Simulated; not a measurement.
# The cost of calculations on LiAlSi3H8

LiAlSi3H8 has 13 atoms, and is taken here as neutral and with spin multiplicity 1. A run at the r²SCAN-D4/def2-SVP level (121 basis functions) finished in 2.9 s, on 2 threads of an Intel Xeon at 2.7 GHz. Every run below took under ten seconds.

Neighbour distances include: Si–Si 2.37 to 2.38 Å, Al–Si 2.40 to 2.61 Å, Li–Si 2.63 to 2.89 Å, Li–Al 2.93 Å. Single points, computed with an electronic-structure code. Each one ran with 2 threads of an Intel Xeon at 2.7 GHz.

| Method | Basis | Energy (hartree) | Wall time | Notes |
| --- | --- | --- | --- | --- |
| r²SCAN-D4 | def2-SVP (121 functions) | −1122.60991 | 2.9 s | no search from other starts |
| HF | STO-3G (49 functions) | −1107.65433 | 0.45 s |  |

No ratio is drawn from the two times, since the runs differ in settings.

The r²SCAN-D4/def2-SVP run was launched with `dft run input.yaml --threads 2 --pin off --max-ram 4350MiB --events-out events.jsonl --progress --plain --runs-dir runs`.

Each time is the wall time of a single run on a host shared with other jobs, which makes it rough. The times of the program are those of a development build of December 2026. Unless noted, its times include a search for a lower state from other starts. The results hold for the settings shown, and need not be converged.
